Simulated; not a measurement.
How long does r²SCAN take for Lu2SiO5?

The system is a crystal of composition Lu2SiO5. A run at the r²SCAN level (16 atoms, 6×6×4 k mesh) finished in 72 s, on 1 thread of an Intel Xeon Platinum 8375C (Ice Lake).

Starting cell: 16 atoms, space group Cmcm, edges of 5.637, 5.637 and 9.952 Å, angles of 90°, 90° and 138.9°, 12.98 Å³ per atom. Relaxation of cell and atoms, computed with an electronic-structure code. Settings: plane waves to 420 eV with PAW; a 6×6×4 k mesh; no spin polarisation. PBE took 5.9 min on 1 thread of an Intel Xeon Platinum 8375C (Ice Lake). Result: relaxed volume 13.00 Å³/atom, gap 3.66 eV.

Another cell: 16 atoms, space group Cmcm, edges of 5.645, 5.645 and 9.938 Å, angles of 90°, 90° and 139°, 13.00 Å³ per atom. Single point with forces and stress, computed with an electronic-structure code. Settings: plane waves to 500 eV with PAW; a 6×6×4 k mesh; no spin polarisation. r²SCAN took 72 s on 1 thread of an Intel Xeon Platinum 8375C (Ice Lake). Result: gap 4.13 eV, pressure −4.8 GPa, largest force 0.204 eV/Å.

The r²SCAN run was launched with:
    dft run input.yaml --threads 1 --pin off --max-ram 2560MiB --backend cpu --events-out ev --progress --plain --runs-dir out

Times are wall-clock times, each measured once on a shared host, where other jobs can slow it. The program was a development build of December 2026, and later builds may differ in speed. Gaps are read on the k mesh, which can miss the band edges. Results belong to these settings; their convergence is not shown here.
